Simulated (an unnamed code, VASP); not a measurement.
# Timings for LaGa: r²SCAN

The system is a crystal of composition LaGa. A run at the r²SCAN level (2 atoms, 12×12×12 k mesh) took 65 s in the unnamed code, on 1 thread of an Intel Xeon at 2.5 GHz (Skylake/Cascade Lake).

Starting cell: 2 atoms, space group R-3m, edges of 5.078 Å, angles of 45.2°, 30.00 Å³ per atom. Relaxation of cell and atoms, run with VASP 6.6.1. Settings: plane waves to 500 eV with PAW (Ga_d, La); a 12×12×12 k mesh; no spin polarisation; PBE. Result: relaxed volume 30.10 Å³/atom, no gap.

A busy host probably lengthened the run of PBE.

Another cell: 2 atoms, space group R-3m, edges of 5.058 Å, angles of 45.6°, 30.10 Å³ per atom. Single point with forces and stress, run with the unnamed code. Settings: plane waves to 500 eV with PAW; a 12×12×12 k mesh; no spin polarisation. r²SCAN took 65 s on 1 thread of an Intel Xeon at 2.5 GHz (Skylake/Cascade Lake). Result: no gap, pressure 0.0 GPa.

The r²SCAN run was launched with `dft run input.yaml --threads 1 --pin off --max-ram 2560MiB --backend cpu --events-out ev --progress --plain --runs-dir out`.

Each time is the wall time of a single run on a shared host, where other jobs can slow it. The unnamed code was a development build of December 2026, and later builds may differ in speed. The results hold for the settings shown, and need not be converged.
